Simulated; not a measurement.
# What HF and r²SCAN cost for NaGePNH5

NaGePNH5 has 9 atoms, and is taken here as neutral and with spin multiplicity 1. A run at the r²SCAN-D4/def2-SVP level (104 basis functions) finished in 3.3 s, on 2 threads of an Intel Xeon at 2.5 GHz (Skylake/Cascade Lake).

Neighbour distances include: Na–Ge 3.10 Å, Ge–N 1.69 Å, Na–P 2.68 Å, P–N 1.64 Å. No bond of normal length joins NaGePNH3, H and H, which come within 0.80 Å. Single points, run with an electronic-structure code. Each one ran with 2 threads of an Intel Xeon at 2.5 GHz (Skylake/Cascade Lake).
- r²SCAN-D4 (def2-SVP, 104 functions; no search from other starts): 3.3 s; energy −2637.76574 hartree
- HF (STO-3G, 46 functions): 0.68 s; energy −2604.99034 hartree

No cost ratio is given, since the runs differ in settings.

The r²SCAN-D4/def2-SVP run was launched with `dft run input.yaml --threads 2 --pin off --max-ram 4350MiB --events-out events.jsonl --progress --plain --runs-dir runs`.

Each time is the wall time of a single run on a shared host, where other jobs can slow it. The program was a development build of December 2026, and later builds may differ in speed. Unless noted, its times include a search for a lower state from other starts. Results belong to these settings; their convergence is not shown here.
